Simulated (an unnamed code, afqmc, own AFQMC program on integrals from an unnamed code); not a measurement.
# How long does CCSD(T) take for C2N?

C2N has 3 atoms, and is taken here as neutral and with spin multiplicity 4, which need not be its ground state. A run at the CCSD(T)/def2-QZVPP level (171 basis functions) finished in 4.1 min in the unnamed code, on 1 thread of an Arm Neoverse V1.

Neighbour distances: C–N 1.19 Å, C–C 1.31 Å. Single points, computed with the unnamed code.

| Method | Basis | Energy (hartree) | Correlation energy (hartree) | Wall time | Hardware | Notes |
| --- | --- | --- | --- | --- | --- | --- |
| PBE | cc-pVDZ (42 functions) | −130.56831 | – | 0.75 s | 1 thread, Arm Neoverse V1 | unrestricted |
| r²SCAN | cc-pVDZ (42 functions) | −130.66540 | – | 1.8 s | 1 thread, Arm Neoverse V1 | unrestricted |
| HF | cc-pVDZ (42 functions) | −130.04145 | – | 0.24 s | 1 thread, Arm Neoverse V1 | unrestricted |
| B3LYP | cc-pVDZ (42 functions) | −130.72183 | – | 0.87 s | 1 thread, Arm Neoverse V1 | unrestricted |
| PBE0 | cc-pVDZ (42 functions) | −130.57238 | – | 0.87 s | 1 thread, Arm Neoverse V1 | unrestricted |
| ωB97M-V | cc-pVDZ (42 functions) | −130.68063 | – | 3.5 s | 1 thread, Arm Neoverse V1 | unrestricted |
| B2PLYP | cc-pVDZ (42 functions) | −130.59574 | – | 1.2 s | 1 thread, Arm Neoverse V1 | 3 frozen orbitals; unrestricted |
| MP2 | 6-31G* (45 functions) | −130.34346 | −0.34801 | 0.99 s | 1 thread, Arm Neoverse V1 | 3 frozen orbitals; restricted open-shell; also forces |
| RPA@PBE | cc-pVDZ (42 functions) | −130.51806 | −0.52563 | 1.4 s | 1 thread, Arm Neoverse V1 | 3 frozen orbitals; unrestricted |
| CCSD(T) | cc-pVDZ (42 functions) | −130.38084 | −0.33938 | 2.1 s | 1 thread, Arm Neoverse V1 | 3 frozen orbitals; unrestricted |
| CCSD(T) | def2-TZVPP (93 functions) | −130.49083 | −0.41511 | 13 s | 1 × NVIDIA H100 + 2 threads, AMD EPYC 7R13 (Zen 3) | 3 frozen orbitals; unrestricted |
| CCSD(T) | def2-QZVPP (171 functions) | −130.52048 | −0.44006 | 4.1 min | 1 thread, Arm Neoverse V1 | 3 frozen orbitals; unrestricted |
| CCSDT(Q) | cc-pVDZ (42 functions) | −130.38408 | −0.34262 | 35 s | 1 thread, Arm Neoverse V1 | 3 frozen orbitals; unrestricted |

No ratio to PBE/cc-pVDZ is drawn for the higher levels, because of different hardware or settings or searches for a lower state. ⟨S²⟩ of the unrestricted determinant reaches 4.10, against 3.75 for a pure spin state. CCSDT(Q)/cc-pVDZ lies 3.24 millihartree below CCSD(T)/cc-pVDZ. The T1 diagnostic reaches 0.049, so coupled cluster is less dependable here than usual.

The geometry is the same as above. Single point, run with afqmc (an in-house AFQMC program). Settings: cc-pVDZ (42 functions); unrestricted; 13 correlated electrons; integrals made beforehand. AFQMC/CISD (phaseless, with the CISD trial state; statistical error 0.85 millihartree) result: energy −130.38320 hartree.

The CCSD(T)/def2-QZVPP run was launched with `dft run in.yaml --threads 1 --pin off --events-out ev --progress --plain --max-ram 1843MiB`.

Each time is the wall time of a single run on a shared host, where other jobs can slow it. Other jobs may have used the GPU too. The unnamed code was a development build of December 2026, and later builds may differ in speed. Unless noted, its times include a search for a lower state from other starts. Results belong to these settings; their convergence is not shown here.
